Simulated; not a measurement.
# What LDA and r²SCAN cost for Ni16AlSi16

The system is a supercell of composition Ni16AlSi16. A run at the r²SCAN level (33 atoms, 3×2×3 k mesh) took 14 s, on one NVIDIA H100 GPU and 2 threads of an AMD EPYC 7R13 (Zen 3). Every run below took under a minute.

Cell: 33 atoms, edges of 8.324 Å, angles of 103.8°, 131.8° and 95.5°, 11.85 Å³ per atom. Single points with forces, run with an electronic-structure code. Settings: a 3×2×3 k mesh; no spin polarisation. Each run used one NVIDIA H100 GPU and 2 threads of an AMD EPYC 7R13 (Zen 3).

| Method | Basis | Gap (eV) | Largest force (eV/Å) | Wall time |
| --- | --- | --- | --- | --- |
| LDA | PAW (an earlier set), 420 eV | none | 0.207 | 11 s |
| PBEsol | PAW (an earlier set), 420 eV | none | 0.101 | 9.6 s |
| r²SCAN | PAW (an earlier set), 500 eV | none | 0.183 | 14 s |

No ratio to LDA is drawn for r²SCAN, since the runs differ in settings.

Each time is the wall time of a single run on a shared host, where other jobs can slow it. Other jobs may have used the GPU too. The times of the program are those of a development build of December 2026. The results hold for the settings shown, and need not be converged.
